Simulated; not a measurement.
# What HF and r²SCAN cost for CH2F3InSi

CH2F3InSi has 8 atoms, and is taken here as neutral and with spin multiplicity 1. A run at the r²SCAN-D4/def2-SVP level (110 basis functions) finished in 2.3 s, on 2 threads of an Intel Xeon Platinum 8259CL (Cascade Lake).

Neighbour distances: In–F 2.06 Å, Si–F 1.60 Å, Si–C 1.74 Å, C–H 1.07 Å. No bond of normal length joins CH2F2Si and InF, which come within 3.12 Å. Single points, computed with an electronic-structure code. Hardware for each run: 2 threads of an Intel Xeon Platinum 8259CL (Cascade Lake).
- r²SCAN-D4 (def2-SVP, 110 functions; no search from other starts; core potential): 2.3 s; energy −818.09482 hartree, HOMO–LUMO gap 4.01 eV
- HF (STO-3G, 58 functions): 0.81 s; energy −6301.03321 hartree

No ratio is drawn from the two times, since the runs differ in settings.

The r²SCAN-D4/def2-SVP run was launched with `dft run input.yaml --threads 2 --pin off --max-ram 4350MiB --events-out events.jsonl --progress --plain --runs-dir runs`.

Each time is the wall time of a single run on a host shared with other jobs, which makes it rough. The program was a development build of December 2026, and later builds may differ in speed. Unless noted, its times include a search for a lower state from other starts. Results belong to these settings; their convergence is not shown here.
